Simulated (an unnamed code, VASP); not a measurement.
# Timings for Y2GeH2: PBE and r²SCAN

The system is a crystal of composition Y2GeH2. A relaxation of cell and atoms at the r²SCAN level (5 atoms, 5×5×3 k mesh) took 33 min in VASP, with 1 MPI rank on an AMD EPYC 7R43 (Zen 3).

Starting cell: 5 atoms, space group P-3m1, edges of 3.860, 3.860 and 6.333 Å, angles of 90°, 90° and 60°, 16.35 Å³ per atom. Relaxation of cell and atoms, run with VASP 6.6.1. Settings: plane waves to 600 eV with PAW (Ge_d, H, Y_sv); a 5×5×3 k mesh; no spin polarisation. r²SCAN took 33 min with 1 MPI rank on an AMD EPYC 7R43 (Zen 3). Result: relaxed volume 17.71 Å³/atom, no gap.

The time of r²SCAN includes a first step with PBE, which took 51 s.

Starting cell: 5 atoms, space group P-3m1, edges of 3.866, 3.866 and 6.342 Å, angles of 90°, 90° and 60°, 16.42 Å³ per atom. Relaxation of cell and atoms, computed with the unnamed code. Settings: plane waves to 420 eV with PAW; a 5×5×3 k mesh; no spin polarisation; PBE. Result: relaxed volume 17.05 Å³/atom, no gap.

Each step of the r²SCAN run was launched with `mpirun -np 1 vasp_std > vasp.out`.

Each time is the wall time of a single run on a host shared with other jobs, which makes it rough. Results belong to these settings; their convergence is not shown here.
